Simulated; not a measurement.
# What LDA and CCSD(T) cost for C3H8OSi

C3H8OSi has 13 atoms, and is taken here as neutral and with spin multiplicity 1. A run at the CCSD(T)/def2-TZVPP level (278 basis functions) finished in 58 s, on 4 threads of an AMD EPYC 9R45 (Zen 5). Every run below took under a minute.

Neighbour distances include: Si–O 1.67 Å, Si–C 1.87 to 2.28 Å, C–O 1.46 Å, C–C 1.51 to 1.55 Å. Single points, computed with an electronic-structure code. Each one ran with 4 threads of an AMD EPYC 9R45 (Zen 5).

| Method | Basis | Energy (hartree) | Correlation energy (hartree) | HOMO–LUMO gap (eV) | Dipole (D) | Wall time | Notes |
| --- | --- | --- | --- | --- | --- | --- | --- |
| LDA | def2-TZVPP (278 functions) | −481.12710 | – | 5.34 | – | 0.65 s |  |
| revPBE-D4 | def2-TZVPP (278 functions) | −483.85843 | – | 5.53 | – | 1.0 s |  |
| B97M-V | def2-TZVPP (278 functions) | −483.86094 | – | 6.14 | – | 3.1 s |  |
| r²SCAN-D4 | def2-TZVPP (278 functions) | −483.81702 | – | 6.18 | 1.72 | 1.9 s | also forces |
| CAM-B3LYP-D4 | def2-TZVPP (278 functions) | −483.87430 | – | 10.24 | – | 1.6 s |  |
| HSE06-D4 | def2-TZVPP (278 functions) | −483.59342 | – | 7.06 | – | 1.4 s |  |
| PBE0-D4 | def2-TZVPP (278 functions) | −483.61151 | – | 7.84 | – | 1.2 s |  |
| B2PLYP | def2-TZVPP (278 functions) | −483.66908 | – | – | – | 2.5 s | 9 frozen orbitals |
| MP2 | def2-QZVPP (538 functions) | −483.11311 | −0.93202 | – | – | 10 s | 9 frozen orbitals |
| RPA@PBE | def2-TZVPP (278 functions) | −483.55628 | −1.45196 | – | – | 2.5 s | 9 frozen orbitals |
| CCSD(T) | def2-TZVPP (278 functions) | −483.11627 | −0.95356 | – | – | 58 s | 9 frozen orbitals |

At the same numerical settings on the same kind of machine, B2PLYP/def2-TZVPP took about 2.5 times as long as revPBE-D4/def2-TZVPP, RPA@PBE/def2-TZVPP about 2.5 times and CCSD(T)/def2-TZVPP about 58 times. No ratio to revPBE-D4/def2-TZVPP is drawn for r²SCAN-D4/def2-TZVPP or MP2/def2-QZVPP, since the runs differ in settings.

The CCSD(T)/def2-TZVPP run was launched with `dft run in.yaml --threads 4 --pin off --events-out ev --progress --plain --max-ram 10444MiB`.

Each time is the wall time of a single run on a shared host, where other jobs can slow it. The program was a development build of December 2026, and later builds may differ in speed. Unless noted, its times include a search for a lower state from other starts. Results belong to these settings; their convergence is not shown here.
